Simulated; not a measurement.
The cost of calculations on CHLiOSi

CHLiOSi has 5 atoms, and is taken here as neutral and with spin multiplicity 1. A run at the r²SCAN-D4/def2-SVP level (60 basis functions) finished in 0.91 s, on 1 thread of an Intel Xeon 6975P-C (Granite Rapids).

Neighbour distances include: Si–O 1.77 Å, Si–C 1.88 Å, Li–Si 2.62 Å, C–O 1.28 Å. Single points, run with an electronic-structure code. Each one ran with 1 thread of an Intel Xeon 6975P-C (Granite Rapids).

Method     Basis                    Energy (hartree)  HOMO–LUMO gap (eV)  Wall time  Notes
r²SCAN-D4  def2-SVP (60 functions)  −410.48362        1.40                0.91 s     no search from other starts
HF         STO-3G (25 functions)    −404.61866        –                   0.14 s

No ratio is drawn from the two times, since the runs differ in settings.

The r²SCAN-D4/def2-SVP run was launched with:
    dft run input.yaml --threads 1 --pin off --max-ram 2610MiB --events-out events.jsonl --progress --plain --runs-dir runs

Times are wall-clock times, each measured once on a shared host, where other jobs can slow it. The times of the program are those of a development build of December 2026. Unless noted, its times include a search for a lower state from other starts. The results hold for the settings shown, and need not be converged.
